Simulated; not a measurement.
# The cost of calculations on CBF3Ga

CBF3Ga has 6 atoms, and is taken here with a charge of +1 and with spin multiplicity 1. A run at the CCSD(T)/def2-SVP level (102 basis functions) took 13 s, on 1 thread of an Intel Xeon 6975P-C (Granite Rapids). Every run below took under a minute.

Neighbour distances: Ga–C 2.43 Å, C–F 1.35 Å, B–F 1.26 Å, B–C 1.46 Å. Single points, computed with an electronic-structure code. Hardware for each run: 1 thread of an Intel Xeon 6975P-C (Granite Rapids).

| Method | Basis | Energy (hartree) | Correlation energy (hartree) | Wall time | Notes |
| --- | --- | --- | --- | --- | --- |
| MP2 | def2-TZVPP (203 functions) | −2285.15251 | −1.15953 | 7.2 s | 14 frozen orbitals |
| CCSD(T) | def2-SVP (102 functions) | −2284.25801 | −0.96543 | 13 s | 14 frozen orbitals |

No ratio is drawn from the two times, since the runs differ in settings.

The CCSD(T)/def2-SVP run was launched with `dft run input.yaml --threads 1 --pin off --max-ram 2610MiB --events-out events.jsonl --progress --plain --runs-dir runs`.

Each time is the wall time of a single run on a shared host, where other jobs can slow it. The times of the program are those of a development build of December 2026. Unless noted, its times include a search for a lower state from other starts. The results hold for the settings shown, and need not be converged.
